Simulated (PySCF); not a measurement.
# Timings for C4H13AsOSi: CAM-B3LYP and PBE0

C4H13AsOSi (SMILES CCC[AsH][SiH2]OC) has 20 atoms, and is taken here as neutral and with spin multiplicity 1. An NMR calculation at the PBE0/pcSseg-1 level (215 basis functions) needed 1.9 min in PySCF, on 1 thread of an Intel Xeon at 2.5 GHz.

Neighbour distances include: Si–As 2.35 Å, C–As 1.99 Å, Si–O 1.67 Å, C–O 1.40 Å. TDDFT calculation with polarisability, run with PySCF 2.14.0 (with in-house routines). Settings: def2-SVPD (269 functions); density fitting; continuum solvent, water. CAM-B3LYP (6 singlets) took 2.6 min on 1 thread of an Intel Xeon at 2.5 GHz. Result: lowest singlet excitation 6.03 eV, HOMO–LUMO gap 9.25 eV.

The geometry is the same as above. NMR calculation with field gradients, computed with PySCF 2.14.0 (with in-house routines). Settings: pcSseg-1 (215 functions); density fitting; continuum solvent, water. PBE0 took 1.9 min on 1 thread of an Intel Xeon at 2.5 GHz. Result: mean C shielding 153.2 ppm, mean H shielding 28.68 ppm, HOMO–LUMO gap 7.31 eV.

Times are wall-clock times, each measured once on a shared host, where other jobs can slow it. Results belong to these settings; their convergence is not shown here.
